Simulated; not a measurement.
# Timings for AuH3SO: PBE, CCSD(T) and more

AuH3SO has 6 atoms, and is taken here with a charge of +1 and with spin multiplicity 2. A run at the CCSD(T)/def2-QZVPP level (305 basis functions) took 28 s, on one NVIDIA H100 GPU and 2 threads of an AMD EPYC 7R13 (Zen 3). Every run below took under a minute.

Neighbour distances: Au–S 2.23 Å, Au–O 2.19 Å, S–H 1.35 Å, O–H 0.96 Å. Single points, run with an electronic-structure code. Settings: unrestricted; core potential.

| Method | Basis | Energy (hartree) | Correlation energy (hartree) | Wall time | Hardware | Notes |
| --- | --- | --- | --- | --- | --- | --- |
| PBE-D4 | def2-TZVPP (171 functions) | −610.54820 | – | 10 s | 2 threads, AMD EPYC 7R13 (Zen 3) |  |
| r²SCAN-D4 | def2-TZVPP (171 functions) | −610.75129 | – | 13 s | 2 threads, AMD EPYC 7R13 (Zen 3) |  |
| B3LYP-D4 | def2-TZVPP (171 functions) | −610.82716 | – | 7.5 s | 2 threads, AMD EPYC 7R13 (Zen 3) |  |
| PBE0-D4 | def2-TZVPP (171 functions) | −610.53084 | – | 9.0 s | 2 threads, AMD EPYC 7R13 (Zen 3) |  |
| ωB97M-V | def2-TZVPP (171 functions) | −610.61101 | – | 29 s | 2 threads, AMD EPYC 7R13 (Zen 3) |  |
| B2PLYP | def2-TZVPP (171 functions) | −610.43608 | – | 22 s | 2 threads, AMD EPYC 7R13 (Zen 3) | 6 frozen orbitals |
| CCSD(T) | def2-TZVPP (171 functions) | −609.80544 | −1.04219 | 14 s | 1 × NVIDIA H100 + 2 threads, AMD EPYC 7R13 (Zen 3) | 6 frozen orbitals |
| CCSD(T) | def2-QZVPP (305 functions) | −609.93557 | −1.15610 | 28 s | 1 × NVIDIA H100 + 2 threads, AMD EPYC 7R13 (Zen 3) | 6 frozen orbitals |

No ratio to PBE-D4/def2-TZVPP is drawn for the higher levels, because of different hardware or settings or searches for a lower state. A busy host probably lengthened several of these runs.

The CCSD(T)/def2-QZVPP run was launched with `dft run in.yaml --threads 2 --pin off --events-out ev --progress --plain --max-ram 32768MiB --backend cuda --devices 0, --max-vram 18GiB`.

Each time is the wall time of a single run on a host shared with other jobs, which makes it rough. Other jobs may have used the GPU too. The times of the program are those of a development build of December 2026. Unless noted, its times include a search for a lower state from other starts. Results belong to these settings; their convergence is not shown here.
